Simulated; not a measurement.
# What HF and r²SCAN cost for C4H6N2Si

C4H6N2Si (SMILES C[SiH2]C(C#N)C#N) has 13 atoms, and is taken here as neutral and with spin multiplicity 1. A run at the r²SCAN-D4/def2-SVP level (132 basis functions) took 1.5 s, on 2 threads of an Intel Xeon 6975P-C (Granite Rapids).

Neighbour distances include: Si–C 1.89 to 1.95 Å, C–N 1.14 Å, C–C 1.43 Å, Si–H 1.46 Å. Single points, computed with an electronic-structure code. Hardware for each run: 2 threads of an Intel Xeon 6975P-C (Granite Rapids).
- r²SCAN-D4 (def2-SVP, 132 functions; no search from other starts): 1.5 s; energy −554.52301 hartree, HOMO–LUMO gap 7.11 eV
- HF (STO-3G, 45 functions): 0.18 s; energy −546.18390 hartree

No cost ratio is given, since the runs differ in settings.

The r²SCAN-D4/def2-SVP run was launched with `dft run input.yaml --threads 2 --pin off --max-ram 5220MiB --events-out events.jsonl --progress --plain --runs-dir runs`.

Each time is the wall time of a single run on a host shared with other jobs, which makes it rough. The times of the program are those of a development build of December 2026. Unless noted, its times include a search for a lower state from other starts. The results hold for the settings shown, and need not be converged.
